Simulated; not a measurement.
# The cost of calculations on ZnB7

ZnB7 has 8 atoms, and is taken here with a charge of −1 and with spin multiplicity 1. A run at the CCSD(T)/def2-SVPD level (174 basis functions) took 72 s, on 4 threads of an Intel Xeon Platinum 8259CL (Cascade Lake), building on an earlier run. Every run below took under five minutes.

Neighbour distances: Zn–B 2.08 Å, B–B 1.52 to 1.89 Å. Single points, computed with an electronic-structure code. Settings: no search from other starts; started from an earlier run. Each one ran with 4 threads of an Intel Xeon Platinum 8259CL (Cascade Lake).

| Method | Basis | Energy (hartree) | Correlation energy (hartree) | HOMO–LUMO gap (eV) | Wall time | Notes |
| --- | --- | --- | --- | --- | --- | --- |
| LDA | def2-TZVPD (310 functions) | −1948.44422 | – | 0.55 | 3.3 s |  |
| PBE-D4 | def2-TZVPD (310 functions) | −1952.71731 | – | 0.52 | 7.0 s | also forces |
| r²SCAN-D4 | def2-TZVPD (310 functions) | −1953.10947 | – | 0.57 | 8.5 s |  |
| HSE06-D4 | def2-TZVPD (310 functions) | −1952.72662 | – | 0.82 | 10 s |  |
| PBE0-D4 | def2-TZVPD (310 functions) | −1952.73790 | – | 1.42 | 18 s |  |
| PBE-QIDH | def2-TZVPD (310 functions) | −1952.40166 | – | – | 16 s | 16 frozen orbitals |
| MP2 | def2-TZVPD (310 functions) | −1951.50018 | −1.15846 | – | 36 s | 16 frozen orbitals |
| CCSD(T) | def2-SVPD (174 functions) | −1950.93916 | −1.01430 | – | 72 s | 16 frozen orbitals |

No ratio to PBE-D4/def2-TZVPD is drawn for the higher levels, since the runs differ in settings.

The CCSD(T)/def2-SVPD run was launched with `dft run in.yaml --threads 4 --pin off --events-out ev --progress --plain --max-ram 4787MiB`.

Times are wall-clock times, each measured once on a host shared with other jobs, which makes it rough. The times of the program are those of a development build of December 2026. Results belong to these settings; their convergence is not shown here.
